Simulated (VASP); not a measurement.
# NaCoO3 at 4 levels of theory: results, times and hardware

The system is a crystal of composition NaCoO3. A relaxation of cell and atoms at the r²SCAN level (5 atoms, 5×5×5 k mesh) took 4.2 min in VASP, with 1 MPI rank on an Intel Xeon 6975P-C (Granite Rapids). Every run below took under ten minutes.

Starting cell: 5 atoms, space group Pm-3m, edges of 3.763 Å, angles of 90°, 10.66 Å³ per atom. Relaxations of cell and atoms, run with VASP 6.6.1. Further output: populations. Settings: plane waves to 600 eV with PAW (Co, Na_pv, O); spin-polarised.

| Method | k mesh | Relaxed volume (Å³/atom) | Gap (eV) | Net moment (μB) | Wall time | Hardware |
| --- | --- | --- | --- | --- | --- | --- |
| PBE | 5×5×5 | 10.30 | none | 3.09 | 85 s | 1 MPI rank, Intel Xeon 6975P-C (Granite Rapids) |
| PBEsol | 5×5×5 | 9.89 | none | 3.09 | 54 s | 1 MPI rank, Intel Xeon 6975P-C (Granite Rapids) |
| SCAN | 5×5×5 | 10.10 | none | 4.02 | 3.9 min | 1 MPI rank, Intel Xeon 6975P-C (Granite Rapids) |
| r²SCAN | 5×5×5 | 10.18 | none | 4.03 | 4.2 min | 1 MPI rank, Intel Xeon 6975P-C (Granite Rapids) |
| r²SCAN | 7×7×7 | 10.09 | none | 3.82 | 6.8 min | 1 MPI rank, Intel Xeon Platinum 8375C (Ice Lake) |

No ratio to PBE is drawn for SCAN, r²SCAN (5×5×5 mesh) or r²SCAN (7×7×7 mesh), because of different hardware or settings or possibly different numbers of steps. The cell relaxes to 10.18 Å³ per atom with r²SCAN (5×5×5 mesh), against 10.30 with PBE.

The r²SCAN (5×5×5 mesh) run was launched with `mpirun -np 1 vasp_std > vasp.out`.

Each time is the wall time of a single run on a shared host, where other jobs can slow it. Results belong to these settings; their convergence is not shown here.
